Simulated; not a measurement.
Co4Al at 3 levels of theory: results, times and hardware

The system is a crystal of composition Co4Al. A relaxation of cell and atoms at the r²SCAN level (5 atoms, 12×12×12 k mesh) took 4.4 min, on 2 threads of an AMD EPYC 7R13 (Zen 3).

Starting cell: 5 atoms, space group R-3m, edges of 10.085 Å, angles of 14.7°, 11.49 Å³ per atom. Relaxations of cell and atoms, computed with an electronic-structure code. Settings: a 12×12×12 k mesh; spin-polarised. Hardware for each run: 2 threads of an AMD EPYC 7R13 (Zen 3).

Method  Basis        Relaxed volume (Å³/atom)  Gap (eV)  Net moment (μB)  Wall time
LDA     PAW, 420 eV  10.51                     none      4.56             4.5 min
PBE     PAW, 420 eV  11.51                     none      6.03             2.0 min
r²SCAN  PAW, 500 eV  11.44                     none      6.91             4.4 min

No ratio to PBE is drawn for r²SCAN, since the runs differ in settings.

The r²SCAN run was launched with:
    dft run input.yaml --threads 2 --pin off --max-ram 5632MiB --backend cpu --events-out ev --progress --plain --runs-dir out

Each time is the wall time of a single run on a shared host, where other jobs can slow it. The program was a development build of December 2026, and later builds may differ in speed. With spin, its times can include a search for a lower state. Some runs may not have reached the lowest state. The results hold for the settings shown, and need not be converged.
